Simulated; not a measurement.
# Timings for C8La: PBE, HSE06 and more

C8La has 9 atoms, and is taken here as neutral and with spin multiplicity 2. A run at the HSE06-D4/def2-TZVP level (288 basis functions) finished in 19 s, on 4 threads of an Arm Neoverse V2, building on an earlier run.

Neighbour distances: La–C 2.39 to 3.46 Å, C–C 1.27 to 1.53 Å. Single points, run with an electronic-structure code. Settings: def2-TZVP (288 functions); unrestricted; no search from other starts; core potential; started from an earlier run. Hardware for each run: 4 threads of an Arm Neoverse V2.
- PBE-D4 (also forces): 9.5 s; energy −335.80651 hartree, dipole 8.95 D
- r²SCAN-D4: 49 s; energy −335.98433 hartree
- BHLYP-D4: 60 s; energy −335.85081 hartree
- HSE06-D4: 19 s; energy −335.75256 hartree
- PBE0-D4: 32 s; energy −335.76919 hartree

No ratio to PBE-D4 is drawn for the higher levels, since the runs differ in settings.

The HSE06-D4 run was launched with `dft run in.yaml --threads 4 --pin off --events-out ev --progress --plain --max-ram 4787MiB`.

Times are wall-clock times, each measured once on a shared host, where other jobs can slow it. The times of the program are those of a development build of December 2026. Results belong to these settings; their convergence is not shown here.
